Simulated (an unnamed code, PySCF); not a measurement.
C4H5F3Se: results and run times by method

C4H5F3Se (SMILES CC([SeH])C(F)=C(F)F) has 13 atoms, and is taken here as neutral and with spin multiplicity 1.

Neighbour distances include: C–Se 2.01 Å, C–F 1.32 to 1.35 Å, C–C 1.33 to 1.52 Å, Se–H 1.44 Å. Single points, run with the unnamed code. Hardware for each run: 4 threads of an Arm Neoverse V1.

Method     Basis                     Energy (hartree)  Wall time  Notes
r²SCAN-D4  def2-SVP (155 functions)  −2855.60806       2.6 s      no search from other starts
HF         STO-3G (58 functions)     −2820.15845       0.30 s

No cost ratio is given, since the runs differ in settings.

Another geometry was used too. Neighbour distances include: C–Se 2.01 Å, C–F 1.32 to 1.35 Å, C–C 1.33 to 1.52 Å, Se–H 1.45 Å. TDDFT calculation with polarisability, run with PySCF 2.14.0 (with in-house routines). Settings: def2-SVPD (230 functions); density fitting; continuum solvent, chloroform; LC-ωPBE (3 singlets; Tamm–Dancoff). Result: lowest singlet excitation 4.92 eV, HOMO–LUMO gap 10.80 eV.

The r²SCAN-D4/def2-SVP run was launched with:
    dft run input.yaml --threads 4 --pin off --max-ram 7830MiB --events-out events.jsonl --progress --plain --runs-dir runs

Times are wall-clock times, each measured once on a shared host, where other jobs can slow it. The unnamed code was a development build of December 2026, and later builds may differ in speed. Unless noted, its times include a search for a lower state from other starts. Results belong to these settings; their convergence is not shown here.
